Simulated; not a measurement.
Si7: results and run times by method

Si7 has 7 atoms, and is taken here with a charge of −1 and with spin multiplicity 2. A run at the CCSD(T)/def2-SVPD level (168 basis functions) needed 75 s, on 4 threads of an Arm Neoverse V2, building on an earlier run. Every run below took under five minutes.

Neighbour distances: Si–Si 2.19 to 2.45 Å. Single points, computed with an electronic-structure code. Settings: unrestricted; no search from other starts; started from an earlier run. Each one ran with 4 threads of an Arm Neoverse V2.

Method     Basis                       Energy (hartree)  Correlation energy (hartree)  Wall time  Notes
PBE-D4     def2-TZVPD (301 functions)  −2025.44808       –                             13 s       also forces
B97M-V     def2-TZVPD (301 functions)  −2025.91513       –                             2.0 min
r²SCAN-D4  def2-TZVPD (301 functions)  −2026.24614       –                             1.7 min
PBE0-D4    def2-TZVPD (301 functions)  −2025.58558       –                             45 s
CCSD(T)    def2-SVPD (168 functions)   −2022.45362       −0.74479                      75 s       35 frozen orbitals

No ratio to PBE-D4/def2-TZVPD is drawn for the higher levels, since the runs differ in settings. ⟨S²⟩ of the unrestricted determinant reaches 3.02, against 0.75 for a pure spin state. The T1 diagnostic reaches 0.072, so coupled cluster is less dependable here than usual.

The CCSD(T)/def2-SVPD run was launched with:
    dft run in.yaml --threads 4 --pin off --events-out ev --progress --plain --max-ram 4787MiB

Times are wall-clock times, each measured once on a shared host, where other jobs can slow it. The program was a development build of December 2026, and later builds may differ in speed. The results hold for the settings shown, and need not be converged.
